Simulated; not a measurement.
# C22H15F9O6S4 at 4 levels of theory: results, times and hardware

C22H15F9O6S4 has 56 atoms, and is taken here with a charge of +1 and with spin multiplicity 2. A run at the RPA@HF/6-31G level (415 basis functions) took 7.0 s, on one NVIDIA H100 GPU and 4 threads of an AMD EPYC 7R13 (Zen 3). Every run below took under a minute.

Neighbour distances include: S–O 1.47 to 1.50 Å, C–S 1.73 to 1.93 Å, C–F 1.33 to 1.35 Å, C–C 1.40 to 1.41 Å. No bond of normal length joins C4F9O6S3 and C18H15S, which come within 2.08 Å. Single points, computed with an electronic-structure code. Settings: def2-SVP (665 functions); unrestricted; no search from other starts; density fitting. Each one ran with one NVIDIA H100 GPU and 4 threads of an AMD EPYC 7R13 (Zen 3).

| Method | Energy (hartree) | Wall time | Notes |
| --- | --- | --- | --- |
| PBE-D4 | −3784.47191 | 9.0 s | started from an earlier run |
| HSE06-D4 | −3784.42602 | 14 s | started from an earlier run |
| PBE0-D4 | −3784.55507 | 16 s |  |

No ratio to PBE-D4 is drawn for HSE06-D4 or PBE0-D4, because of different settings or a start from an earlier run.

Another geometry was used too. Neighbour distances include: S–O 1.16 to 1.77 Å, C–S 1.56 to 2.11 Å, C–F 1.05 to 1.60 Å, C–C 1.01 to 1.77 Å. No bond of normal length joins its 5 pieces, which come within 1.35 Å. The geometry need not be a minimum. Single point, run with an electronic-structure code. Settings: 6-31G (415 functions); restricted open-shell; no search from other starts; density fitting; scalar-relativistic. RPA@HF (57 frozen orbitals) took 7.0 s on one NVIDIA H100 GPU and 4 threads of an AMD EPYC 7R13 (Zen 3). Result: energy −3780.57492 hartree, correlation energy −4.17795 hartree.

The RPA@HF/6-31G run was launched with `dft run in.yaml --threads 4 --pin off --events-out ev --progress --plain --max-ram 46080MiB --backend cuda --devices 0, --max-vram 37GiB`.

Times are wall-clock times, each measured once on a shared host, where other jobs can slow it. Other jobs may have used the GPU too. The times of the program are those of a development build of December 2026. The results hold for the settings shown, and need not be converged.
